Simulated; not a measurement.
# The cost of calculations on C2H5NSi

C2H5NSi has 9 atoms, and is taken here as neutral and with spin multiplicity 1. A run at the CCSD(T)/def2-TZVPP level (205 basis functions) needed 82 s, on 2 threads of an Arm Neoverse V1. Every run below took under five minutes.

Neighbour distances include: Si–C 1.71 Å, C–N 1.46 Å, C–C 1.51 Å, N–H 1.01 Å. Single points, computed with an electronic-structure code. Settings: def2-TZVPP (205 functions). Each one ran with 2 threads of an Arm Neoverse V1.

| Method | Energy (hartree) | Correlation energy (hartree) | HOMO–LUMO gap (eV) | Wall time | Notes |
| --- | --- | --- | --- | --- | --- |
| PBE-D4 | −423.11751 | – | – | 2.5 s |  |
| r²SCAN-D4 | −423.32131 | – | – | 5.5 s |  |
| B3LYP-D4 | −423.46797 | – | – | 3.2 s |  |
| PBE0-D4 | −423.15211 | – | 3.64 | 3.4 s |  |
| ωB97M-V | −423.35288 | – | – | 12 s |  |
| CCSD(T) | −422.70482 | −0.71377 | – | 82 s | 8 frozen orbitals |

With matching settings and hardware, r²SCAN-D4 took about 2.2 times as long as PBE-D4, ωB97M-V about 4.7 times and CCSD(T) about 33 times.

The CCSD(T) run was launched with `dft run in.yaml --threads 2 --pin off --events-out ev --progress --plain --max-ram 4352MiB`.

Times are wall-clock times, each measured once on a shared host, where other jobs can slow it. The program was a development build of December 2026, and later builds may differ in speed. Unless noted, its times include a search for a lower state from other starts. The results hold for the settings shown, and need not be converged.
